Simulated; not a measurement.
# C2H6BeGe at 2 levels of theory: results, times and hardware

C2H6BeGe has 10 atoms, and is taken here as neutral and with spin multiplicity 1. A run at the r²SCAN-D4/def2-SVP level (99 basis functions) needed 2.1 s, on 2 threads of an Arm Neoverse V1. Every run below took under ten seconds.

Neighbour distances include: Ge–C 2.32 Å, Be–Ge 2.27 Å, C–C 1.36 Å, Be–C 1.71 Å. Single points, computed with an electronic-structure code. Each run used 2 threads of an Arm Neoverse V1.

| Method | Basis | Energy (hartree) | Wall time | Notes |
| --- | --- | --- | --- | --- |
| r²SCAN-D4 | def2-SVP (99 functions) | −2171.08839 | 2.1 s | no search from other starts |
| HF | STO-3G (39 functions) | −2144.39749 | 0.18 s |  |

No ratio is drawn from the two times, since the runs differ in settings.

The r²SCAN-D4/def2-SVP run was launched with `dft run input.yaml --threads 2 --pin off --max-ram 4350MiB --events-out events.jsonl --progress --plain --runs-dir runs`.

Times are wall-clock times, each measured once on a shared host, where other jobs can slow it. The times of the program are those of a development build of December 2026. Unless noted, its times include a search for a lower state from other starts. The results hold for the settings shown, and need not be converged.
